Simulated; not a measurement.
The cost of calculations on AlBH4Te

AlBH4Te has 7 atoms, and is taken here as neutral and with spin multiplicity 1. A run at the CCSD(T)/def2-TZVPP level (179 basis functions) needed 61 s, on 2 threads of an Arm Neoverse V2.

Neighbour distances include: Al–Te 2.74 Å, B–Te 2.39 Å, Al–B 2.03 Å, Te–H 1.66 Å. Single points, run with an electronic-structure code. Settings: def2-TZVPP (179 functions); core potential. Hardware for each run: 2 threads of an Arm Neoverse V2.

Method     Energy (hartree)  Correlation energy (hartree)  HOMO–LUMO gap (eV)  Wall time  Notes
PBE-D4     −537.51271        –                             –                   2.2 s
r²SCAN-D4  −537.75710        –                             –                   4.5 s
B3LYP-D4   −537.82687        –                             –                   2.6 s
PBE0-D4    −537.56082        –                             4.45                2.7 s
ωB97M-V    −537.62440        –                             –                   11 s
CCSD(T)    −536.60485        −0.69599                      –                   61 s       10 frozen orbitals

On like hardware and at like settings, r²SCAN-D4 took about 2.0 times as long as PBE-D4, ωB97M-V about 5.0 times and CCSD(T) about 28 times.

The CCSD(T) run was launched with:
    dft run in.yaml --threads 2 --pin off --events-out ev --progress --plain --max-ram 4352MiB

Times are wall-clock times, each measured once on a host shared with other jobs, which makes it rough. The program was a development build of December 2026, and later builds may differ in speed. Unless noted, its times include a search for a lower state from other starts. Results belong to these settings; their convergence is not shown here.
